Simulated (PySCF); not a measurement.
# How long does PBE0 take for C8H10?

C8H10 (SMILES C=CC12CC3C(C1)C32) has 18 atoms, and is taken here as neutral and with spin multiplicity 1. An NMR calculation at the PBE0/pcSseg-1 level (186 basis functions) finished in 31 s in PySCF, on 1 thread of an Arm Neoverse V2. Every run below took under a minute.

Neighbour distances: C–C 1.32 to 1.56 Å, C–H 1.07 to 1.09 Å. NMR calculations with field gradients, computed with PySCF 2.14.0 (with in-house routines). Settings: pcSseg-1 (186 functions); density fitting. Hardware for each run: 1 thread of an Arm Neoverse V2.
- PBE0: 31 s; mean C shielding 127.2 ppm, mean H shielding 28.58 ppm, HOMO–LUMO gap 7.41 eV
- ωB97X-D: 33 s; mean C shielding 127.6 ppm, mean H shielding 28.72 ppm, HOMO–LUMO gap 11.08 eV

No cost ratio is given, since the runs differ in settings.

Times are wall-clock times, each measured once on a host shared with other jobs, which makes it rough. The results hold for the settings shown, and need not be converged.
